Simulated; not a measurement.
# Timings for Cd7H20Te7: PBE, RPA@PBE and more

Cd7H20Te7 has 34 atoms, and is taken here as neutral and with spin multiplicity 1. A run at the RPA@PBE/def2-SVP level (499 basis functions) took 12 s, on one NVIDIA H100 GPU and 2 threads of an AMD EPYC 7R13 (Zen 3), building on an earlier run. Every run below took under a minute.

Neighbour distances: Cd–Te 2.90 to 3.21 Å, Cd–Cd 3.12 to 3.53 Å, Te–H 1.66 to 1.69 Å, Cd–H 1.68 to 1.93 Å. No bond of normal length joins Cd6H13Te4 and CdH7Te3, which come within 3.64 Å. Single points, computed with an electronic-structure code. Settings: no search from other starts; core potential. Each one ran with one NVIDIA H100 GPU and 2 threads of an AMD EPYC 7R13 (Zen 3).

| Method | Basis | Energy (hartree) | Correlation energy (hartree) | HOMO–LUMO gap (eV) | Dipole (D) | Wall time | Notes |
| --- | --- | --- | --- | --- | --- | --- | --- |
| PBE-D4 | def2-TZVP (750 functions) | −3062.59806 | – | 3.06 | – | 4.5 s | density fitting; started from an earlier run |
| r²SCAN-D4 | def2-TZVP (750 functions) | −3063.76046 | – | 3.41 | – | 6.5 s | density fitting; started from an earlier run |
| HF | def2-TZVP (750 functions) | −3048.63081 | – | 9.78 | – | 4.1 s | density fitting; started from an earlier run |
| BHLYP-D4 | def2-TZVP (750 functions) | −3061.62759 | – | 6.33 | – | 8.0 s | density fitting; started from an earlier run |
| PBE0-D4 | def2-TZVP (750 functions) | −3062.67166 | – | 4.70 | 7.80 | 9.0 s | density fitting; started from an earlier run; also forces |
| B2PLYP | def2-mTZVP (543 functions) | −3058.88094 | – | – | – | 24 s | 28 frozen orbitals; density fitting; also forces |
| MP2 | def2-SVP (499 functions) | −3052.01943 | −3.72971 | – | – | 8.5 s | 28 frozen orbitals; started from an earlier run |
| RPA@PBE | def2-SVP (499 functions) | −3053.43087 | −5.42200 | – | – | 12 s | 28 frozen orbitals; started from an earlier run |

No ratio to PBE-D4/def2-TZVP is drawn for the higher levels, because of different settings or a start from an earlier run.

The RPA@PBE/def2-SVP run was launched with `dft run in.yaml --threads 2 --pin off --events-out ev --progress --plain --max-ram 20480MiB --backend cuda --devices 0, --max-vram 18GiB`.

Each time is the wall time of a single run on a shared host, where other jobs can slow it. Other jobs may have used the GPU too. The program was a development build of December 2026, and later builds may differ in speed. The results hold for the settings shown, and need not be converged.
